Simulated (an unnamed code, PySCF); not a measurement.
# How long does CCSD(T) take for C4H9ClO?

C4H9ClO (SMILES COCC(C)Cl) has 15 atoms, and is taken here as neutral and with spin multiplicity 1. A run at the CCSD(T)/def2-SVP level (133 basis functions) took 16 s in the unnamed code, on 4 threads of an Arm Neoverse V1.

Neighbour distances: C–Cl 1.79 Å, C–O 1.40 to 1.41 Å, C–C 1.52 Å, C–H 1.09 to 1.10 Å. NMR calculations, run with PySCF 2.14.0 (with in-house routines). Settings: pcSseg-1 (154 functions); density fitting. Each run used 1 thread of an Arm Neoverse V1.

| Method | Mean C shielding (ppm) | Mean H shielding (ppm) | HOMO–LUMO gap (eV) |
| --- | --- | --- | --- |
| PW91 | 121.8 | 28.72 | 5.88 |
| PBE0 | 129.7 | 28.85 | 8.63 |

Another geometry was used too. Neighbour distances: C–Cl 1.82 Å, C–O 1.40 Å, C–C 1.52 Å, C–H 1.10 to 1.11 Å. Single points, run with the unnamed code. Hardware for each run: 4 threads of an Arm Neoverse V1.

| Method | Basis | Energy (hartree) | Correlation energy (hartree) | Wall time | Notes |
| --- | --- | --- | --- | --- | --- |
| MP2 | def2-TZVPP (323 functions) | −692.29088 | −1.12464 | 6.3 s | 10 frozen orbitals |
| CCSD(T) | def2-SVP (133 functions) | −691.73096 | −0.98604 | 16 s | 10 frozen orbitals |

No ratio is drawn from the two times, since the runs differ in settings.

Neighbour distances: C–Cl 1.79 Å, C–O 1.40 to 1.41 Å, C–C 1.52 Å, C–H 1.09 to 1.10 Å. Single point, run with the unnamed code. Settings: def2-SVP (133 functions); no search from other starts. r²SCAN-D4 took 2.5 s on 2 threads of an Intel Xeon at 2.7 GHz. Result: energy −692.77068 hartree, HOMO–LUMO gap 6.77 eV.

The CCSD(T)/def2-SVP run was launched with `dft run input.yaml --threads 4 --pin off --max-ram 7830MiB --events-out events.jsonl --progress --plain --runs-dir runs`.

Each time is the wall time of a single run on a shared host, where other jobs can slow it. The times of the unnamed code are those of a development build of December 2026. Unless noted, its times include a search for a lower state from other starts. Results belong to these settings; their convergence is not shown here.
